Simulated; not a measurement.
# GePH3: results and run times by method

GePH3 has 5 atoms, and is taken here with a charge of +1 and with spin multiplicity 2. A run at the CCSDT(Q)/cc-pVTZ level (119 basis functions) needed 46 s, on one NVIDIA H100 GPU and 2 threads of an AMD EPYC 7R13 (Zen 3).

Neighbour distances: Ge–P 2.30 Å, Ge–H 1.59 Å, P–H 1.41 Å. Single points, computed with an electronic-structure code. Settings: cc-pVTZ (119 functions).

| Method | Energy (hartree) | Correlation energy (hartree) | Wall time | Hardware | Notes |
| --- | --- | --- | --- | --- | --- |
| PBE | −2419.38249 | – | 12 s | 1 × NVIDIA H100 + 2 threads, AMD EPYC 7R13 (Zen 3) | unrestricted |
| revPBE | −2419.64121 | – | 13 s | 1 × NVIDIA H100 + 2 threads, AMD EPYC 7R13 (Zen 3) | unrestricted |
| r²SCAN | −2419.81864 | – | 14 s | 1 × NVIDIA H100 + 2 threads, AMD EPYC 7R13 (Zen 3) | unrestricted; also forces |
| HF | −2417.59063 | – | 7.5 s | 1 thread, AMD EPYC 7R13 (Zen 3) | unrestricted |
| B3LYP | −2419.92916 | – | 13 s | 1 × NVIDIA H100 + 2 threads, AMD EPYC 7R13 (Zen 3) | unrestricted |
| PBE0 | −2419.46371 | – | 14 s | 1 × NVIDIA H100 + 2 threads, AMD EPYC 7R13 (Zen 3) | unrestricted; also forces |
| ωB97M-V | −2419.70931 | – | 23 s | 1 × NVIDIA H100 + 2 threads, AMD EPYC 7R13 (Zen 3) | unrestricted; also forces |
| B2PLYP | −2419.31795 | – | 15 s | 1 × NVIDIA H100 + 2 threads, AMD EPYC 7R13 (Zen 3) | 19 frozen orbitals; unrestricted |
| RPA@PBE | −2418.00779 | −0.46314 | 18 s | 1 × NVIDIA H100 + 2 threads, AMD EPYC 7R13 (Zen 3) | 19 frozen orbitals; unrestricted |
| CCSD(T) | −2417.86144 | −0.28452 | 14 s | 1 × NVIDIA H100 + 2 threads, AMD EPYC 7R13 (Zen 3) | 19 frozen orbitals; restricted open-shell; also forces |
| CCSDT(Q) | −2417.86393 | −0.27327 | 46 s | 1 × NVIDIA H100 + 2 threads, AMD EPYC 7R13 (Zen 3) | 19 frozen orbitals; unrestricted |

No ratio to PBE is drawn for the higher levels, because of different settings or searches for a lower state. ⟨S²⟩ of the unrestricted determinant reaches 0.96, against 0.75 for a pure spin state. The T1 diagnostic reaches 0.059, so coupled cluster is less dependable here than usual.

Another geometry was used too. Neighbour distances: Ge–P 2.30 Å, Ge–H 1.55 Å, P–H 1.42 Å. Single points, computed with an electronic-structure code. Settings: cc-pVDZ (60 functions); unrestricted. Hardware for each run: 1 thread of an AMD EPYC.

| Method | Energy (hartree) | Correlation energy (hartree) | Wall time | Notes |
| --- | --- | --- | --- | --- |
| PBE | −2419.30269 | – | 3.4 s |  |
| MP2 | −2417.68445 | −0.17582 | 14 s | 19 frozen orbitals; also forces |

No ratio is drawn from the two times, since the runs differ in settings.

The CCSDT(Q)/cc-pVTZ run was launched with `dft run in.yaml --threads 2 --pin off --events-out ev --progress --plain --max-ram 24576MiB --backend cuda --devices 0, --max-vram 18GiB`.

Each time is the wall time of a single run on a shared host, where other jobs can slow it. Other jobs may have used the GPU too. The times of the program are those of a development build of December 2026. Unless noted, its times include a search for a lower state from other starts. Results belong to these settings; their convergence is not shown here.
